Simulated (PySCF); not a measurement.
# C5H7O2P at 2 levels of theory: results, times and hardware

C5H7O2P (SMILES C#CP(C)(=O)C(C)=O) has 15 atoms, and is taken here as neutral and with spin multiplicity 1. An NMR calculation at the PBE0/pcSseg-1 level (178 basis functions) needed 23 s in PySCF, on 1 thread of an Arm Neoverse V1. Every run below took under a minute.

Neighbour distances include: P–O 1.47 Å, C–P 1.78 to 1.88 Å, C–O 1.20 Å, C–C 1.20 to 1.49 Å. NMR calculations, run with PySCF 2.14.0 (with in-house routines). Settings: density fitting. Each run used 1 thread of an Arm Neoverse V1.

| Method | Basis | Mean C shielding (ppm) | Mean H shielding (ppm) | HOMO–LUMO gap (eV) | Wall time | Notes |
| --- | --- | --- | --- | --- | --- | --- |
| B3LYP | ANO-RCC-VDZP (151 functions) | 99.3 | 29.60 | 5.01 | 34 s |  |
| PBE0 | pcSseg-1 (178 functions) | 96.1 | 29.46 | 5.48 | 23 s | also field gradients |

No cost ratio is given, since the runs differ in settings.

Each time is the wall time of a single run on a shared host, where other jobs can slow it. The results hold for the settings shown, and need not be converged.
